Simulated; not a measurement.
# Timings for Ge3Cl: PBE, PBE0 and more

Ge3Cl has 4 atoms, and is taken here with a charge of +1 and with spin multiplicity 3, which need not be its ground state. A run at the PBE0-D4/def2-TZVP level (181 basis functions) took 9.5 s, on 4 threads of an Arm Neoverse V2. Every run below took under ten seconds.

Neighbour distances: Ge–Ge 2.41 to 2.68 Å, Ge–Cl 2.47 to 2.48 Å. Single points, run with an electronic-structure code. Settings: def2-TZVP (181 functions); unrestricted; no search from other starts. Each one ran with 4 threads of an Arm Neoverse V2.

| Method | Energy (hartree) | Wall time | Notes |
| --- | --- | --- | --- |
| PBE-D4 | −6689.85813 | 3.3 s | started from an earlier run |
| r²SCAN-D4 | −6690.90224 | 9.5 s | started from an earlier run |
| PBE0-D4 | −6690.03125 | 9.5 s |  |

No ratio to PBE-D4 is drawn for r²SCAN-D4 or PBE0-D4, because of different settings or a start from an earlier run.

The PBE0-D4 run was launched with `dft run in.yaml --threads 4 --pin off --events-out ev --progress --plain --max-ram 4787MiB`.

Times are wall-clock times, each measured once on a shared host, where other jobs can slow it. The program was a development build of December 2026, and later builds may differ in speed. Results belong to these settings; their convergence is not shown here.
